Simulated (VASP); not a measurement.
# How long does PBE0 take for Lu2Pb2Cl?

The system is a crystal of composition Lu2Pb2Cl. A run at the PBE0 level (5 atoms, 3×3×3 k mesh) finished in 43 min in VASP, with 4 MPI ranks on an AMD EPYC 7R13 (Zen 3).

Cell: 5 atoms, space group I4/mmm, edges of 4.318, 4.318 and 7.801 Å, angles of 73.9°, 73.9° and 90°, 26.78 Å³ per atom. Single points with forces and stress, computed with VASP 6.6.1. Settings: no spin polarisation.
- PBE (plane waves to 600 eV with PAW (Cl, Lu, Pb_d); 8×8×8 mesh): 6.1 min with 1 MPI rank on an AMD EPYC (Zen 5); no gap, pressure 31.6 GPa, largest force 7.850 eV/Å
- PBE0 (plane waves to 520 eV with PAW (Cl, Lu, Pb_d); 3×3×3 mesh; also fields on a grid): 43 min with 4 MPI ranks on an AMD EPYC 7R13 (Zen 3); no gap, pressure 31.5 GPa, largest force 7.997 eV/Å

No ratio is drawn from the two times, since the runs differ in hardware and settings. The forces show that the atoms are well away from equilibrium. The time of PBE0 includes a first step with PBE, which took 14 s.

Each step of the PBE0 run was launched with `mpirun -np 4 vasp_std > vasp.out`.

Times are wall-clock times, each measured once on a shared host, where other jobs can slow it. The 3×3×3 mesh is coarse, and a denser one would cost more. Results belong to these settings; their convergence is not shown here.
